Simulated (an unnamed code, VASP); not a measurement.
# YAlP2: results and run times by method

The system is a crystal of composition YAlP2. A run at the HSE06 level (4 atoms, 4×4×2 k mesh) took 15 s in the unnamed code, on 4 threads of an Arm Neoverse N1.

Cell: 4 atoms, space group P4/mmm, edges of 3.836, 3.836 and 5.526 Å, angles of 90°, 20.33 Å³ per atom. Single points with forces and stress, run with the unnamed code. Settings: no spin polarisation. Hardware for each run: 4 threads of an Arm Neoverse N1.

| Method | Basis | k mesh | Gap (eV) | Pressure (GPa) | Wall time |
| --- | --- | --- | --- | --- | --- |
| r²SCAN | PAW, 500 eV | 4×4×4 | none | 0.5 | 3.2 s |
| HSE06 | PAW, 420 eV | 4×4×2 | none | −0.4 | 15 s |

No cost ratio is given, since the runs differ in settings.

The cell is the same as above. Single point with forces, stress and populations, run with VASP 6.6.1. Settings: plane waves to 500 eV with PAW (Al, P, Y_sv); a 6×6×6 k mesh; noncollinear spin. PBE+SOC result: pressure 0.1 GPa.

The HSE06 run was launched with `dft run input.yaml --threads 4 --pin off --max-ram 3686MiB --backend cpu --events-out ev --progress --plain --runs-dir out`.

Each time is the wall time of a single run on a shared host, where other jobs can slow it. The unnamed code was a development build of December 2026, and later builds may differ in speed. The 4×4×2 mesh is coarse, and a denser one would cost more. Results belong to these settings; their convergence is not shown here.
